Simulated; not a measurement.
# InPHO2: results and run times by method

InPHO2 (SMILES O=[PH]1[O+]=[In-2]1) has 5 atoms, and is taken here with a charge of −1 and with spin multiplicity 1. A run at the CCSD(T)/def2-SVPD level (110 basis functions) finished in 14 s, on 2 threads of an Intel Xeon Platinum 8259CL (Cascade Lake). Every run below took under a minute.

Neighbour distances: In–P 2.61 Å, In–O 2.22 Å, P–O 1.53 to 1.63 Å, P–H 1.46 Å. Single points, run with an electronic-structure code. Settings: core potential. Hardware for each run: 2 threads of an Intel Xeon Platinum 8259CL (Cascade Lake).

| Method | Basis | Energy (hartree) | Correlation energy (hartree) | Wall time | Notes |
| --- | --- | --- | --- | --- | --- |
| MP2 | def2-TZVPPD (201 functions) | −681.35333 | −0.93074 | 7.5 s | 11 frozen orbitals |
| CCSD(T) | def2-SVPD (110 functions) | −680.76496 | −0.65859 | 14 s | 11 frozen orbitals |

No ratio is drawn from the two times, since the runs differ in settings.

Another geometry was used too. Neighbour distances: In–P 2.56 Å, In–O 2.12 Å, P–O 1.50 to 1.64 Å, P–H 1.45 Å. Single point, computed with an electronic-structure code. Settings: def2-SVPD (110 functions); no search from other starts; core potential. r²SCAN-D4 took 2.1 s on 2 threads of an Intel Xeon Platinum 8259CL (Cascade Lake). Result: energy −682.40026 hartree, HOMO–LUMO gap 2.00 eV.

The highest filled level lies above zero in at least one run, where the extra charge is then held only by the finite basis.

The CCSD(T)/def2-SVPD run was launched with `dft run input.yaml --threads 2 --pin off --max-ram 4350MiB --events-out events.jsonl --progress --plain --runs-dir runs`.

Each time is the wall time of a single run on a shared host, where other jobs can slow it. The program was a development build of December 2026, and later builds may differ in speed. Unless noted, its times include a search for a lower state from other starts. Results belong to these settings; their convergence is not shown here.
